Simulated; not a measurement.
# How long does r²SCAN take for CH2AlFS?

CH2AlFS has 6 atoms, and is taken here as neutral and with spin multiplicity 1. A run at the r²SCAN-D4/def2-SVP level (74 basis functions) needed 4.2 s, on 1 thread of an Intel Xeon at 2.5 GHz (Skylake/Cascade Lake).

Neighbour distances: C–S 1.52 Å, Al–F 1.64 Å, Al–C 2.05 Å, Al–H 1.55 Å. Single points, run with an electronic-structure code. Each one ran with 1 thread of an Intel Xeon at 2.5 GHz (Skylake/Cascade Lake).

| Method | Basis | Energy (hartree) | Wall time | Notes |
| --- | --- | --- | --- | --- |
| r²SCAN-D4 | def2-SVP (74 functions) | −779.33025 | 4.2 s | no search from other starts |
| HF | STO-3G (30 functions) | −768.72717 | 1.3 s |  |

No cost ratio is given, since the runs differ in settings.

The r²SCAN-D4/def2-SVP run was launched with `dft run input.yaml --threads 1 --pin off --max-ram 2610MiB --events-out events.jsonl --progress --plain --runs-dir runs`.

Times are wall-clock times, each measured once on a host shared with other jobs, which makes it rough. The times of the program are those of a development build of December 2026. Unless noted, its times include a search for a lower state from other starts. The results hold for the settings shown, and need not be converged.
